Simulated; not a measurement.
# The cost of calculations on CH5GeLi

CH5GeLi has 8 atoms, and is taken here as neutral and with spin multiplicity 1. A run at the CCSD(T)/def2-TZVPP level (168 basis functions) needed 36 s, on 2 threads of an Intel Xeon Platinum 8488C (Sapphire Rapids). Every run below took under a minute.

Neighbour distances include: Ge–C 1.92 Å, Li–Ge 2.54 Å, Li–C 1.98 Å, Ge–H 1.54 to 1.63 Å. Single points, computed with an electronic-structure code. Settings: def2-TZVPP (168 functions). Each one ran with 2 threads of an Intel Xeon Platinum 8488C (Sapphire Rapids).
- PBE-D4: 2.0 s; energy −2125.22020 hartree
- r²SCAN-D4: 3.0 s; energy −2125.57993 hartree
- B3LYP-D4: 2.5 s; energy −2125.68923 hartree
- PBE0-D4: 2.2 s; energy −2125.28858 hartree, HOMO–LUMO gap 4.41 eV
- ωB97M-V: 8.0 s; energy −2125.45924 hartree
- CCSD(T) (10 frozen orbitals): 36 s; energy −2124.11472 hartree, correlation energy −0.54406 hartree

With matching settings and hardware, r²SCAN-D4 took about 1.5 times as long as PBE-D4, ωB97M-V about 4.1 times and CCSD(T) about 18 times.

The CCSD(T) run was launched with `dft run in.yaml --threads 2 --pin off --events-out ev --progress --plain --max-ram 4352MiB`.

Each time is the wall time of a single run on a host shared with other jobs, which makes it rough. The times of the program are those of a development build of December 2026. Unless noted, its times include a search for a lower state from other starts. Results belong to these settings; their convergence is not shown here.
